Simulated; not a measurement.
# How long does r²SCAN take for CMgOP?

CMgOP (SMILES [C]1[O]2->[Mg][P]12) has 4 atoms, and is taken here as neutral and with spin multiplicity 2. A run at the r²SCAN-D4/def2-SVP level (64 basis functions) finished in 11 s, on 1 thread of an AMD EPYC (Zen 3). Every run below took under a minute.

Neighbour distances include: Mg–P 2.45 Å, P–O 1.85 Å, C–P 1.73 Å, Mg–O 2.14 Å. Single points, run with an electronic-structure code. Settings: unrestricted. Hardware for each run: 1 thread of an AMD EPYC (Zen 3).
- r²SCAN-D4 (def2-SVP, 64 functions; no search from other starts): 11 s; energy −654.25204 hartree
- HF (STO-3G, 28 functions): 4.5 s; energy −645.09145 hartree

No ratio is drawn from the two times, since the runs differ in settings. ⟨S²⟩ of the unrestricted determinant reaches 1.10, against 0.75 for a pure spin state. A busy host probably lengthened the run of HF/STO-3G.

The r²SCAN-D4/def2-SVP run was launched with `dft run input.yaml --threads 1 --pin off --max-ram 2610MiB --events-out events.jsonl --progress --plain --runs-dir runs`.

Each time is the wall time of a single run on a shared host, where other jobs can slow it. The times of the program are those of a development build of December 2026. Unless noted, its times include a search for a lower state from other starts. The results hold for the settings shown, and need not be converged.
